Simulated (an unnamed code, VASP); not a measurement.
# What r²SCAN cost for OF2

The system is a crystal of composition OF2. A relaxation of cell and atoms at the r²SCAN+rVV10 level (3 atoms, 8×8×8 k mesh) needed 7.9 s in the unnamed code, on 2 threads of an AMD EPYC 7R43 (Zen 3).

Starting cell: 3 atoms, space group Fm-3m, edges of 3.446 Å, angles of 60°, 9.64 Å³ per atom. Relaxation of cell and atoms, computed with the unnamed code. Settings: plane waves to 500 eV with PAW; an 8×8×8 k mesh; no spin polarisation. r²SCAN+rVV10 took 7.9 s on 2 threads of an AMD EPYC 7R43 (Zen 3). Result: relaxed volume 9.61 Å³/atom, no gap.

The cell is the same as at the start above. Single point, computed with VASP 6.6.1. Settings: plane waves to 600 eV with PAW (F, O); a 6×6×6 k mesh; no spin polarisation; PBEsol with 1 MPI rank on an Intel Xeon Platinum 8259CL (Cascade Lake). Result: no gap, pressure −0.6 GPa.

The r²SCAN+rVV10 run was launched with `dft run input.yaml --threads 2 --pin off --max-ram 2211MiB --backend cpu --events-out ev --progress --plain --runs-dir out`.

Each time is the wall time of a single run on a host shared with other jobs, which makes it rough. The unnamed code was a development build of December 2026, and later builds may differ in speed. Results belong to these settings; their convergence is not shown here.
